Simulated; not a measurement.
WOCl4: results and run times by method

WOCl4 has 6 atoms, and is taken here as neutral and with spin multiplicity 3, which need not be its ground state. A run at the PBE0-D4/def2-TZVP level (219 basis functions) took 18 s, on 4 threads of an Intel Xeon Platinum 8175M (Skylake). Every run below took under a minute.

Neighbour distances: W–Cl 2.32 Å, W–O 1.68 Å. Single points, computed with an electronic-structure code. Settings: def2-TZVP (219 functions); unrestricted; no search from other starts; core potential. Each run used 4 threads of an Intel Xeon Platinum 8175M (Skylake).

Method     Energy (hartree)  Wall time  Notes
PBE-D4     −1982.63883       8.5 s      started from an earlier run
r²SCAN-D4  −1983.29076       18 s       started from an earlier run
PBE0-D4    −1982.69736       18 s

No ratio to PBE-D4 is drawn for r²SCAN-D4 or PBE0-D4, because of different settings or a start from an earlier run.

The PBE0-D4 run was launched with:
    dft run in.yaml --threads 4 --pin off --events-out ev --progress --plain --max-ram 4787MiB

Times are wall-clock times, each measured once on a host shared with other jobs, which makes it rough. The program was a development build of December 2026, and later builds may differ in speed. The results hold for the settings shown, and need not be converged.
